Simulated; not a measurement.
What PBE and CCSD(T) cost for C2H16N4O4Ti2

C2H16N4O4Ti2 has 28 atoms, and is taken here as neutral and with spin multiplicity 1. A run at the CCSD(T)/def2-SVP level (262 basis functions) finished in 17 s, on one NVIDIA H100 GPU and 4 threads of an AMD EPYC 7R13 (Zen 3). Every run below took under a minute.

Neighbour distances include: Ti–Ti 3.08 Å, Ti–O 1.79 to 2.13 Å, Ti–N 1.89 to 2.15 Å, Ti–C 2.93 Å. Single points, run with an electronic-structure code. Each run used one NVIDIA H100 GPU and 4 threads of an AMD EPYC 7R13 (Zen 3).

Method     Basis                     Energy (hartree)  Dipole (D)  Wall time  Notes
LDA        def2-TZVPP                −2296.59722       2.83        8.6 s      also forces
PBE-D4     def2-TZVPP                −2304.24577       2.72        8.1 s      also forces
B97M-V     def2-TZVPP                −2304.78842       2.67        13 s       also forces
r²SCAN-D4  def2-TZVPP                −2304.99165       2.73        7.9 s      also forces
B3LYP-D4   def2-TZVPP                −2305.41761       2.74        10 s       also forces
PBE0-D4    def2-TZVPP                −2304.26187       2.73        9.8 s      also forces
ωB97M-V    def2-TZVPP                −2304.97408       2.70        14 s       also forces
B2PLYP     def2-TZVPP                −2304.56389       –           15 s
MP2        def2-TZVPP                −2302.79902       –           9.3 s
CCSD(T)    def2-SVP (262 functions)  −2301.28720       –           17 s

No ratio to PBE-D4/def2-TZVPP is drawn for the higher levels, because of different settings or a GPU on a shared host.

Each time is the wall time of a single run on a host shared with other jobs, which makes it rough. Other jobs may have used the GPU too. The times of the program are those of a development build of December 2026. Unless noted, its times include a search for a lower state from other starts. The results hold for the settings shown, and need not be converged.
